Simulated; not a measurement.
What r²SCAN and CCSD(T) cost for C6H4BCl

C6H4BCl (SMILES C#CB1C=CC(Cl)=C1) has 12 atoms, and is taken here as neutral and with spin multiplicity 1. A run at the CCSD(T)/def2-SVP level (136 basis functions) took 14 s, on 2 threads of an Intel Xeon 6975P-C (Granite Rapids). Every run below took under a minute.

Neighbour distances: C–Cl 1.71 Å, C–C 1.22 to 1.51 Å, B–C 1.51 to 1.59 Å, C–H 1.08 to 1.09 Å. Single points, run with an electronic-structure code. Each one ran with 2 threads of an Intel Xeon 6975P-C (Granite Rapids).

Method   Basis                       Energy (hartree)  Correlation energy (hartree)  Wall time  Notes
MP2      def2-TZVPP (315 functions)  −714.92118        −1.19142                      11 s       12 frozen orbitals
CCSD(T)  def2-SVP (136 functions)    −714.35177        −1.06232                      14 s       12 frozen orbitals

No ratio is drawn from the two times, since the runs differ in settings.

Another geometry was used too. Neighbour distances: C–Cl 1.71 Å, C–C 1.21 to 1.49 Å, B–C 1.49 to 1.59 Å, C–H 1.05 to 1.08 Å. Single point, computed with an electronic-structure code. Settings: def2-SVP (136 functions); no search from other starts. r²SCAN-D4 took 1.5 s on 2 threads of an Intel Xeon 6975P-C (Granite Rapids). Result: energy −715.47168 hartree, HOMO–LUMO gap 1.89 eV.

The CCSD(T)/def2-SVP run was launched with:
    dft run input.yaml --threads 2 --pin off --max-ram 5220MiB --events-out events.jsonl --progress --plain --runs-dir runs

Each time is the wall time of a single run on a shared host, where other jobs can slow it. The program was a development build of December 2026, and later builds may differ in speed. Unless noted, its times include a search for a lower state from other starts. Results belong to these settings; their convergence is not shown here.
